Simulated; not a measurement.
How long does CCSD(T) take for CH4BZn?

CH4BZn has 7 atoms, and is taken here with a charge of −1 and with spin multiplicity 1. A run at the CCSD(T)/def2-TZVPPD level (209 basis functions) took 86 s, on 2 threads of an Intel Xeon Platinum 8259CL (Cascade Lake).

Neighbour distances include: Zn–C 2.13 Å, Zn–B 2.37 Å, B–C 1.33 Å, Zn–H 1.62 Å. Single points, computed with an electronic-structure code. Settings: def2-TZVPPD (209 functions). Each run used 2 threads of an Intel Xeon Platinum 8259CL (Cascade Lake).

Method     Energy (hartree)  Correlation energy (hartree)  HOMO–LUMO gap (eV)  Wall time  Notes
PBE-D4     −1844.37338       –                             –                   4.0 s
r²SCAN-D4  −1844.68291       –                             –                   7.5 s
B3LYP-D4   −1844.81109       –                             –                   5.5 s
PBE0-D4    −1844.39980       –                             5.29                5.0 s
ωB97M-V    −1844.59967       –                             –                   14 s
CCSD(T)    −1843.45481       −0.82890                      –                   86 s       11 frozen orbitals

At the same numerical settings on the same kind of machine, r²SCAN-D4 took about 1.9 times as long as PBE-D4, ωB97M-V about 3.4 times and CCSD(T) about 21 times.

The CCSD(T) run was launched with:
    dft run in.yaml --threads 2 --pin off --events-out ev --progress --plain --max-ram 4352MiB

Times are wall-clock times, each measured once on a host shared with other jobs, which makes it rough. The times of the program are those of a development build of December 2026. Unless noted, its times include a search for a lower state from other starts. Results belong to these settings; their convergence is not shown here.
